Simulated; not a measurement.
# What HF and r²SCAN cost for Al2SiH5OF

Al2SiH5OF has 10 atoms, and is taken here as neutral and with spin multiplicity 1. A run at the r²SCAN-D4/def2-SVP level (107 basis functions) finished in 1.3 s, on 2 threads of an Intel Xeon Platinum 8488C (Sapphire Rapids). Every run below took under ten seconds.

Neighbour distances include: Al–Si 2.48 Å, Si–F 1.61 Å, Al–O 1.67 to 1.73 Å, Si–H 1.48 Å. Single points, run with an electronic-structure code. Each one ran with 2 threads of an Intel Xeon Platinum 8488C (Sapphire Rapids).

| Method | Basis | Energy (hartree) | HOMO–LUMO gap (eV) | Wall time | Notes |
| --- | --- | --- | --- | --- | --- |
| r²SCAN-D4 | def2-SVP (107 functions) | −951.95878 | 3.19 | 1.3 s | no search from other starts |
| HF | STO-3G (42 functions) | −938.44508 | – | 0.20 s |  |

No ratio is drawn from the two times, since the runs differ in settings.

The r²SCAN-D4/def2-SVP run was launched with `dft run input.yaml --threads 2 --pin off --max-ram 4350MiB --events-out events.jsonl --progress --plain --runs-dir runs`.

Times are wall-clock times, each measured once on a host shared with other jobs, which makes it rough. The times of the program are those of a development build of December 2026. Unless noted, its times include a search for a lower state from other starts. The results hold for the settings shown, and need not be converged.
